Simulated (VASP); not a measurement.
How long does r²SCAN take for PaTe?

The system is a crystal of composition PaTe. A run at the r²SCAN level (2 atoms, 10×10×10 k mesh) finished in 14 min in VASP, with 1 MPI rank on an Intel Xeon 6975P-C (Granite Rapids).

Cell: 2 atoms, space group F-43m, edges of 4.944 Å, angles of 60°, 42.72 Å³ per atom. Single points with populations, run with VASP 6.6.1. Settings: a 10×10×10 k mesh; spin-polarised.

Method  Basis                 Gap (eV)  Pressure (GPa)  Net moment (μB)  Wall time  Hardware                                         Notes
PBE     PAW (Pa, Te), 500 eV  none      −0.1            2.38             2.2 min    1 MPI rank, Intel Xeon
PBEsol  PAW (Pa, Te), 500 eV  none      −2.2            2.45             1.8 min    1 MPI rank, Intel Xeon                           also fields on a grid
r²SCAN  PAW (Pa, Te), 800 eV  none      0.5             2.33             14 min     1 MPI rank, Intel Xeon 6975P-C (Granite Rapids)

No ratio to PBE is drawn for r²SCAN, since the runs differ in hardware and settings. The time of r²SCAN includes a first step with PBE, which took 4.3 min.

Each step of the r²SCAN run was launched with:
    mpirun -np 1 vasp_std > vasp.out

Each time is the wall time of a single run on a host shared with other jobs, which makes it rough. Results belong to these settings; their convergence is not shown here.
